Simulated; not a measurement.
# Timings for C4H9BO: HF and r²SCAN

C4H9BO (SMILES BOCC1CC1) has 15 atoms, and is taken here as neutral and with spin multiplicity 1. A run at the r²SCAN-D4/def2-SVP level (129 basis functions) needed 2.9 s, on 2 threads of an Intel Xeon at 2.7 GHz. Every run below took under ten seconds.

Neighbour distances include: C–O 1.41 Å, B–O 1.32 Å, C–C 1.50 to 1.51 Å, C–H 1.08 to 1.10 Å. Single points, run with an electronic-structure code. Hardware for each run: 2 threads of an Intel Xeon at 2.7 GHz.

| Method | Basis | Energy (hartree) | Wall time | Notes |
| --- | --- | --- | --- | --- |
| r²SCAN-D4 | def2-SVP (129 functions) | −257.55840 | 2.9 s | no search from other starts |
| HF | STO-3G (39 functions) | −253.09122 | 0.31 s |  |

No cost ratio is given, since the runs differ in settings.

The r²SCAN-D4/def2-SVP run was launched with `dft run input.yaml --threads 2 --pin off --max-ram 4350MiB --events-out events.jsonl --progress --plain --runs-dir runs`.

Each time is the wall time of a single run on a host shared with other jobs, which makes it rough. The program was a development build of December 2026, and later builds may differ in speed. Unless noted, its times include a search for a lower state from other starts. The results hold for the settings shown, and need not be converged.
